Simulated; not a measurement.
# The cost of calculations on Ca2MgWO6

The system is a crystal of composition Ca2MgWO6. A run at the r²SCAN level (10 atoms, 6×6×6 k mesh) took 6.9 s, on 2 threads of an Arm Neoverse V2. Every run below took under ten seconds.

Cell: 10 atoms, space group Fm-3m, edges of 5.504 Å, angles of 60°, 11.79 Å³ per atom. Single points with forces and stress, computed with an electronic-structure code. Settings: a 6×6×6 k mesh; no spin polarisation. Hardware for each run: 2 threads of an Arm Neoverse V2.

| Method | Basis | Gap (eV) | Pressure (GPa) | Largest force (eV/Å) | Wall time | Notes |
| --- | --- | --- | --- | --- | --- | --- |
| PBE | PAW, 420 eV | 2.93 | 5.0 | 0.284 | 3.8 s | also bands on a path |
| r²SCAN | PAW, 500 eV | 3.29 | 0.0 | 0.000 | 6.9 s |  |

No ratio is drawn from the two times, since the runs differ in settings.

The r²SCAN run was launched with `dft run input.yaml --threads 2 --pin off --max-ram 3686MiB --backend cpu --events-out ev --progress --plain --runs-dir out`.

Times are wall-clock times, each measured once on a shared host, where other jobs can slow it. The program was a development build of December 2026, and later builds may differ in speed. Gaps are read on the k mesh, which can miss the band edges. The results hold for the settings shown, and need not be converged.
